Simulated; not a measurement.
# What PBE and CCSD(T) cost for Mg2

Mg2 has 2 atoms, and is taken here with a charge of +1 and with spin multiplicity 4, which need not be its ground state. A run at the CCSD(T)/def2-QZVPP level (126 basis functions) needed 14 s, on 4 threads of an Arm Neoverse V1. Every run below took under a minute.

Neighbour distances: Mg–Mg 3.04 Å. Single points, run with an electronic-structure code.

| Method | Basis | Energy (hartree) | Correlation energy (hartree) | Wall time | Hardware | Notes |
| --- | --- | --- | --- | --- | --- | --- |
| BLYP | cc-pVQZ (118 functions) | −399.80857 | – | 15 s | 1 thread, Intel Xeon at 2.6 GHz | unrestricted |
| PBE | cc-pVQZ (118 functions) | −399.55179 | – | 10 s | 1 thread, Intel Xeon at 2.6 GHz | unrestricted |
| r²SCAN | cc-pVQZ (118 functions) | −399.75309 | – | 17 s | 1 thread, Intel Xeon at 2.6 GHz | unrestricted |
| HF | cc-pVQZ (118 functions) | −398.93900 | – | 4.2 s | 1 thread, Intel Xeon at 2.6 GHz | unrestricted |
| B3LYP | cc-pVQZ (118 functions) | −399.83360 | – | 22 s | 1 thread, Intel Xeon at 2.6 GHz | unrestricted |
| PBE0 | cc-pVQZ (118 functions) | −399.59077 | – | 15 s | 1 thread, Intel Xeon at 2.6 GHz | unrestricted |
| ωB97M-V | cc-pVQZ (118 functions) | −399.75885 | – | 23 s | 1 thread, Intel Xeon at 2.6 GHz | unrestricted |
| B2PLYP | cc-pVQZ (118 functions) | −399.56893 | – | 23 s | 1 thread, Intel Xeon at 2.6 GHz | 10 frozen orbitals; unrestricted |
| RPA@PBE | cc-pVQZ (118 functions) | −398.99938 | −0.07937 | 18 s | 1 thread, Intel Xeon at 2.6 GHz | 10 frozen orbitals; unrestricted |
| CCSD(T) | def2-QZVPP (126 functions) | −398.94641 | −0.00700 | 14 s | 4 threads, Arm Neoverse V1 | 10 frozen orbitals; unrestricted |
| full CI | cc-pVDZ (36 functions) | −398.93088 | – | 1.4 s | 1 thread, Arm Neoverse V1 | 10 frozen orbitals; restricted open-shell |

No ratio to PBE/cc-pVQZ is drawn for the higher levels, because of different hardware or settings or searches for a lower state.

The CCSD(T)/def2-QZVPP run was launched with `dft run in.yaml --threads 4 --pin off --events-out ev --progress --plain --max-ram 9574MiB`.

Each time is the wall time of a single run on a host shared with other jobs, which makes it rough. The times of the program are those of a development build of December 2026. Unless noted, its times include a search for a lower state from other starts. The results hold for the settings shown, and need not be converged.
